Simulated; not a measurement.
# How long does r²SCAN take for AuI?

The system is a crystal of composition AuI. A relaxation of cell and atoms at the r²SCAN level (2 atoms, 13×13×13 k mesh) finished in 80 s, on 1 thread of an Arm Neoverse V1. Every run below took under five minutes.

Starting cell: 2 atoms, space group Fm-3m, edges of 3.913 Å, angles of 60°, 21.18 Å³ per atom. Relaxations of cell and atoms, computed with an electronic-structure code. Settings: no spin polarisation.
- LDA (plane waves to 420 eV with PAW; 12×12×12 mesh): 16 s on 1 thread of an Intel Xeon Platinum 8488C (Sapphire Rapids); relaxed volume 24.74 Å³/atom, no gap
- PBE (plane waves to 420 eV with PAW; 13×13×13 mesh): 8.8 s on 1 thread of an AMD EPYC 9R45 (Zen 5); relaxed volume 27.48 Å³/atom, no gap
- r²SCAN (plane waves to 500 eV with PAW; 13×13×13 mesh): 80 s on 1 thread of an Arm Neoverse V1; relaxed volume 27.06 Å³/atom, no gap

No ratio to PBE is drawn for r²SCAN, since the runs differ in hardware and settings.

The r²SCAN run was launched with `dft run input.yaml --threads 1 --pin off --max-ram 2048MiB --backend cpu --events-out ev --progress --plain --runs-dir out`.

Times are wall-clock times, each measured once on a host shared with other jobs, which makes it rough. The times of the program are those of a development build of December 2026. The results hold for the settings shown, and need not be converged.
